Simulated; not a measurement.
# The cost of calculations on C2HFMg

C2HFMg has 5 atoms, and is taken here as neutral and with spin multiplicity 1. A run at the CCSD(T)/def2-TZVPP level (139 basis functions) needed 43 s, on 2 threads of an Arm Neoverse V1. Every run below took under a minute.

Neighbour distances: Mg–C 2.06 Å, C–F 1.36 Å, C–C 1.32 Å, C–H 1.09 Å. Single points, computed with an electronic-structure code. Settings: def2-TZVPP (139 functions). Each run used 2 threads of an Arm Neoverse V1.
- PBE-D4: 2.0 s; energy −376.35880 hartree
- r²SCAN-D4: 3.9 s; energy −376.54850 hartree
- B3LYP-D4: 1.9 s; energy −376.69444 hartree
- PBE0-D4: 1.9 s; energy −376.36637 hartree, HOMO–LUMO gap 2.29 eV
- ωB97M-V: 7.5 s; energy −376.59320 hartree
- CCSD(T) (4 frozen orbitals): 43 s; energy −376.09110 hartree, correlation energy −0.81818 hartree

With matching settings and hardware, r²SCAN-D4 took about 2.0 times as long as PBE-D4, ωB97M-V about 3.8 times and CCSD(T) about 22 times.

The CCSD(T) run was launched with `dft run in.yaml --threads 2 --pin off --events-out ev --progress --plain --max-ram 4352MiB`.

Times are wall-clock times, each measured once on a shared host, where other jobs can slow it. The times of the program are those of a development build of December 2026. Unless noted, its times include a search for a lower state from other starts. Results belong to these settings; their convergence is not shown here.
